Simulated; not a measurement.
AsNH7: results and run times by method

AsNH7 (SMILES [AsH3].[NH4+]) has 9 atoms, and is taken here with a charge of +1 and with spin multiplicity 1. A run at the CCSD(T)/def2-TZVPPD level (210 basis functions) finished in 65 s, on 4 threads of an Arm Neoverse V1.

Neighbour distances: As–H 1.53 Å, N–H 1.02 to 1.04 Å. No bond of normal length joins NH4 and AsH3, which come within 2.20 Å. Single points, computed with an electronic-structure code. Hardware for each run: 4 threads of an Arm Neoverse V1.

Method     Basis                        Energy (hartree)  Correlation energy (hartree)  Wall time  Notes
PBE-D4     def2-TZVPPD (210 functions)  −2294.18303       –                             2.4 s
revPBE-D4  def2-TZVPPD (210 functions)  −2294.41456       –                             1.5 s
B97M-V     def2-TZVPPD (210 functions)  −2294.17352       –                             6.0 s
r²SCAN-D4  def2-TZVPPD (210 functions)  −2294.55214       –                             3.6 s
HF         STO-3G (30 functions)        −2266.87155       –                             0.10 s
B3LYP-D4   def2-TZVPPD (210 functions)  −2294.65420       –                             4.3 s
HSE06-D4   def2-TZVPPD (210 functions)  −2294.25504       –                             2.3 s
ωB97M-V    def2-TZVPPD (210 functions)  −2294.42056       –                             7.0 s
B2PLYP     def2-TZVPPD (210 functions)  −2294.17113       –                             3.9 s      10 frozen orbitals
MP2        def2-QZVPPD (389 functions)  −2293.37145       −0.82063                      17 s       10 frozen orbitals
CCSD(T)    def2-TZVPPD (210 functions)  −2293.07656       −0.57359                      65 s       10 frozen orbitals

On like hardware and at like settings, ωB97M-V/def2-TZVPPD took about 3.0 times as long as PBE-D4/def2-TZVPPD, B2PLYP/def2-TZVPPD about 1.7 times and CCSD(T)/def2-TZVPPD about 28 times. No ratio to PBE-D4/def2-TZVPPD is drawn for MP2/def2-QZVPPD, since the runs differ in settings.

The CCSD(T)/def2-TZVPPD run was launched with:
    dft run in.yaml --threads 4 --pin off --events-out ev --progress --plain --max-ram 9574MiB

Times are wall-clock times, each measured once on a host shared with other jobs, which makes it rough. The program was a development build of December 2026, and later builds may differ in speed. Unless noted, its times include a search for a lower state from other starts. Results belong to these settings; their convergence is not shown here.
